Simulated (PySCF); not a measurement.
How long does PBE0 take for C9H14F3?

C9H14F3 (SMILES CCC1C[C+](C)C(F)(C(F)F)C1) has 26 atoms, and is taken here with a charge of +1 and with spin multiplicity 1. An NMR calculation at the PBE0/pcSseg-1 level (274 basis functions) finished in 53 s in PySCF, on 2 threads of an Intel Xeon Platinum 8488C (Sapphire Rapids). Every run below took under five minutes.

Neighbour distances: C–F 1.34 to 1.36 Å, C–C 1.44 to 1.57 Å, C–H 1.10 to 1.13 Å. NMR calculations, run with PySCF 2.14.0 (with in-house routines). Settings: pcSseg-1 (274 functions); density fitting. Hardware for each run: 2 threads of an Intel Xeon Platinum 8488C (Sapphire Rapids).

Method  Mean C shielding (ppm)  Mean H shielding (ppm)  HOMO–LUMO gap (eV)  Wall time  Notes
KT2     94.5                    28.05                   2.43                70 s
PBE0    92.4                    28.15                   4.54                53 s       also field gradients and a triplet excitation

No cost ratio is given, since the runs differ in settings.

Each time is the wall time of a single run on a host shared with other jobs, which makes it rough. Results belong to these settings; their convergence is not shown here.
